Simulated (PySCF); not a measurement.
HoBr2: results and run times by method

HoBr2 has 3 atoms, and is taken here with a charge of +1 and with spin multiplicity 1. A run at the TPSSh level (97 basis functions) finished in 5.0 s in PySCF, on 2 threads of an Arm Neoverse V1, building on an earlier run. Every run below took under ten seconds.

Neighbour distances: Ho–Br 2.51 Å. Single points with forces, computed with PySCF 2.14.0. Settings: Ho lcecp-1-SVP with ECP56, Br def2-SVP (97 functions); density fitting; 10 f electrons in the core, outside the multiplicity; started from an earlier run. Hardware for each run: 2 threads of an Arm Neoverse V1.

Method  Energy (hartree)  HOMO–LUMO gap (eV)  Wall time
TPSSh   −5185.07452       4.13                5.0 s
ωB97X   −5185.29196       9.21                6.5 s

No ratio is drawn from the two times, because of a start from an earlier run.

The TPSSh run was launched with:
    OMP_NUM_THREADS=2 python run.py

Times are wall-clock times, each measured once on a shared host, where other jobs can slow it. The results hold for the settings shown, and need not be converged.
